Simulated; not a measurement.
# Y2IrRh at 2 levels of theory: results, times and hardware

The system is a crystal of composition Y2IrRh. A relaxation of cell and atoms at the r²SCAN level (4 atoms, 12×12×12 k mesh) finished in 94 s, on 1 thread of an Arm Neoverse V1. Every run below took under five minutes.

Starting cell: 4 atoms, space group Fm-3m, edges of 4.833 Å, angles of 60°, 19.96 Å³ per atom. Relaxations of cell and atoms, run with an electronic-structure code. Settings: a 12×12×12 k mesh; no spin polarisation.

| Method | Basis | Relaxed volume (Å³/atom) | Gap (eV) | Wall time | Hardware |
| --- | --- | --- | --- | --- | --- |
| PBE | PAW, 420 eV | 20.20 | none | 40 s | 1 thread, Arm Neoverse V2 |
| r²SCAN | PAW, 500 eV | 19.91 | none | 94 s | 1 thread, Arm Neoverse V1 |

No ratio is drawn from the two times, since the runs differ in hardware and settings.

The r²SCAN run was launched with `dft run input.yaml --threads 1 --pin off --max-ram 2560MiB --backend cpu --events-out ev --progress --plain --runs-dir out`.

Each time is the wall time of a single run on a shared host, where other jobs can slow it. The times of the program are those of a development build of December 2026. The results hold for the settings shown, and need not be converged.
